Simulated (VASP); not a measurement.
# What PBE and r²SCAN cost for OsSe3

The system is a crystal of composition OsSe3. A run at the r²SCAN level (4 atoms, 14×14×14 k mesh) finished in 68 min in VASP, with 1 MPI rank on an AMD EPYC (Zen 5).

Cell: 4 atoms, space group I4/mmm, edges of 6.173 Å, angles of 144.9°, 144.9° and 50.5°, 19.37 Å³ per atom. Single points with forces and stress, computed with VASP 6.6.1. Settings: a 14×14×14 k mesh. Each one ran with 1 MPI rank on an AMD EPYC (Zen 5).

| Method | Basis | Gap (eV) | Pressure (GPa) | Largest force (eV/Å) | Wall time | Notes |
| --- | --- | --- | --- | --- | --- | --- |
| PBE | PAW (Os, Se), 600 eV | none | 0.2 | 0.041 | 30 min | spin-polarised; also populations |
| r²SCAN | PAW (Os, Se), 660 eV | none | −2.1 | 0.102 | 68 min | no spin polarisation; also fields on a grid |

No cost ratio is given, since the runs differ in settings. The time of r²SCAN includes a first step with PBE, which took 14 min.

Each step of the r²SCAN run was launched with `mpirun -np 1 vasp_std > vasp.out`.

Times are wall-clock times, each measured once on a host shared with other jobs, which makes it rough. The results hold for the settings shown, and need not be converged.
